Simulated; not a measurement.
# Timings for SiH4SeS: LDA, CCSD(T) and more

SiH4SeS (SMILES S[SiH2][SeH]) has 7 atoms, and is taken here as neutral and with spin multiplicity 1. A run at the CCSD(T)/def2-TZVPP level (188 basis functions) finished in 69 s, on 2 threads of an Arm Neoverse V1. Every run below took under five minutes.

Neighbour distances include: Si–Se 2.28 Å, Si–S 2.13 Å, Se–H 1.47 Å, S–H 1.34 Å. Single points, computed with an electronic-structure code. Each one ran with 2 threads of an Arm Neoverse V1.

| Method | Basis | Energy (hartree) | Correlation energy (hartree) | HOMO–LUMO gap (eV) | Dipole (D) | Wall time | Notes |
| --- | --- | --- | --- | --- | --- | --- | --- |
| LDA | def2-TZVPP (188 functions) | −3085.73448 | – | 4.79 | – | 1.4 s |  |
| BLYP-D4 | def2-TZVPP (188 functions) | −3091.75403 | – | 4.78 | – | 2.4 s |  |
| B97M-V | def2-TZVPP (188 functions) | −3091.10565 | – | 5.39 | – | 12 s |  |
| r²SCAN-D4 | def2-TZVPP (188 functions) | −3091.65527 | – | 5.43 | 1.22 | 6.5 s | also forces |
| HSE06-D4 | def2-TZVPP (188 functions) | −3091.16677 | – | 6.11 | – | 4.3 s |  |
| PBE0-D4 | def2-TZVPP (188 functions) | −3091.17834 | – | 6.88 | – | 3.7 s |  |
| ωB97X-V | def2-TZVPP (188 functions) | −3091.39169 | – | 11.25 | – | 10 s |  |
| PBE-QIDH | def2-TZVPP (188 functions) | −3090.68597 | – | – | – | 6.5 s | 19 frozen orbitals |
| MP2 | def2-QZVPP (349 functions) | −3089.69364 | −0.90881 | – | – | 20 s | 19 frozen orbitals |
| RPA@PBE | def2-TZVPP (188 functions) | −3089.64172 | −0.97340 | – | – | 4.6 s | 19 frozen orbitals |
| CCSD(T) | def2-TZVPP (188 functions) | −3089.36262 | −0.64554 | – | – | 69 s | 19 frozen orbitals |

With matching settings and hardware, PBE-QIDH/def2-TZVPP took about 4.5 times as long as LDA/def2-TZVPP, RPA@PBE/def2-TZVPP about 3.1 times and CCSD(T)/def2-TZVPP about 47 times. No ratio to LDA/def2-TZVPP is drawn for r²SCAN-D4/def2-TZVPP or MP2/def2-QZVPP, since the runs differ in settings.

The CCSD(T)/def2-TZVPP run was launched with `dft run in.yaml --threads 2 --pin off --events-out ev --progress --plain --max-ram 4352MiB`.

Times are wall-clock times, each measured once on a shared host, where other jobs can slow it. The times of the program are those of a development build of December 2026. Unless noted, its times include a search for a lower state from other starts. The results hold for the settings shown, and need not be converged.
